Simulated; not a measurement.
# C5H7Cl3SiTi: results and run times by method

C5H7Cl3SiTi has 17 atoms, and is taken here with a charge of +1 and with spin multiplicity 2. A run at the B2PLYP/def2-TZVP level (390 basis functions) needed 1.8 min, on 4 threads of an Arm Neoverse V2, building on an earlier run. Every run below took under five minutes.

Neighbour distances include: Ti–Cl 2.22 Å, Ti–C 2.35 to 2.38 Å, Si–C 1.89 Å, C–C 1.42 to 1.44 Å. Single points, run with an electronic-structure code. Settings: def2-TZVP (390 functions); unrestricted; no search from other starts. Each one ran with 4 threads of an Arm Neoverse V2.
- PBE-D4 (started from an earlier run): 54 s; energy −2713.16861 hartree
- PBE0-D4: 98 s; energy −2713.31541 hartree
- B2PLYP (30 frozen orbitals; started from an earlier run): 1.8 min; energy −2713.44631 hartree

No ratio to PBE-D4 is drawn for PBE0-D4 or B2PLYP, because of different settings or a start from an earlier run.

The B2PLYP run was launched with `dft run in.yaml --threads 4 --pin off --events-out ev --progress --plain --max-ram 6963MiB`.

Each time is the wall time of a single run on a host shared with other jobs, which makes it rough. The program was a development build of December 2026, and later builds may differ in speed. The results hold for the settings shown, and need not be converged.
